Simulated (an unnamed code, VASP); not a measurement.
# How long does HSE06 take for GaSi63?

The system is a supercell of composition GaSi63. A run at the HSE06 level (64 atoms, 1×1×1 shifted k mesh) needed 7.7 min in the unnamed code, on 7 threads of an Arm Neoverse V2.

Cell: 64 atoms, edges of 10.866 Å, angles of 90°, 20.04 Å³ per atom. Single point with forces, populations and analysis of states, run with the unnamed code. Settings: plane waves to 420 eV with PAW; a 1×1×1 shifted k mesh; spin-polarised; symmetry off. HSE06 took 7.7 min on 7 threads of an Arm Neoverse V2. Result: largest force 0.280 eV/Å.

At one k point in this cell, the results of HSE06 may be off.

Another structure of this composition: 64 atoms, edges of 10.161, 10.690 and 14.247 Å, angles of 108.3°, 92.9° and 109.8°, 21.26 Å³ per atom. Single point with forces, stress and populations, computed with VASP 6.6.1. Settings: plane waves to 400 eV with PAW (Ga_d, Si); a 1×1×1 k mesh; spin-polarised; PBE. Result: pressure 1.6 GPa, largest force 0.049 eV/Å, net moment 0.84 μB.

A busy host probably lengthened the run of PBE.

Each time is the wall time of a single run on a shared host, where other jobs can slow it. The unnamed code was a development build of December 2026, and later builds may differ in speed. With spin, its times can include a search for a lower state. The results hold for the settings shown, and need not be converged.
